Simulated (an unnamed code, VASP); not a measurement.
# How long does r²SCAN take for Si3As2?

The system is a crystal of composition Si3As2. A run at the r²SCAN level (5 atoms, 12×12×12 k mesh) took 72 s in the unnamed code, on 1 thread of an Intel Xeon Platinum 8259CL (Cascade Lake).

Starting cell: 5 atoms, space group R-3m, edges of 8.406 Å, angles of 24.2°, 17.50 Å³ per atom. Relaxation of cell and atoms, run with VASP 6.6.1. Settings: plane waves to 500 eV with PAW (As, Si); a 6×6×6 k mesh; no spin polarisation; PBE. Result: relaxed volume 17.63 Å³/atom, no gap.

Another cell: 5 atoms, space group R-3m, edges of 8.231 Å, angles of 25.6°, 18.27 Å³ per atom. Single point with forces and stress, run with the unnamed code. Settings: plane waves to 500 eV with PAW; a 12×12×12 k mesh; no spin polarisation. r²SCAN took 72 s on 1 thread of an Intel Xeon Platinum 8259CL (Cascade Lake). Result: no gap, pressure −1.4 GPa, largest force 0.225 eV/Å.

The r²SCAN run was launched with `dft run input.yaml --threads 1 --pin off --max-ram 2560MiB --backend cpu --events-out ev --progress --plain --runs-dir out`.

Times are wall-clock times, each measured once on a shared host, where other jobs can slow it. The times of the unnamed code are those of a development build of December 2026. The results hold for the settings shown, and need not be converged.
